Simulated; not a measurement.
What PBE and r²SCAN cost for Sb2Se5

The system is a crystal of composition Sb2Se5. A run at the r²SCAN level (7 atoms, 12×12×2 k mesh) needed 30 s, on 1 thread of an Intel Xeon 6975P-C (Granite Rapids). Every run below took under a minute.

Cell: 7 atoms, space group P-3m1, edges of 3.977, 3.977 and 15.809 Å, angles of 90°, 90° and 120°, 30.94 Å³ per atom. Single points with forces and stress, computed with an electronic-structure code. Settings: no spin polarisation. Each one ran with 1 thread of an Intel Xeon 6975P-C (Granite Rapids).

Method  Basis        k mesh   Gap (eV)  Pressure (GPa)  Largest force (eV/Å)  Wall time
PBE     PAW, 420 eV  6×6×2    none      0.0             0.034                 5.0 s
r²SCAN  PAW, 500 eV  12×12×2  none      −1.2            0.422                 30 s

No cost ratio is given, since the runs differ in settings.

The r²SCAN run was launched with:
    dft run input.yaml --threads 1 --pin off --max-ram 2560MiB --backend cpu --events-out ev --progress --plain --runs-dir out

Times are wall-clock times, each measured once on a host shared with other jobs, which makes it rough. The program was a development build of December 2026, and later builds may differ in speed. The results hold for the settings shown, and need not be converged.
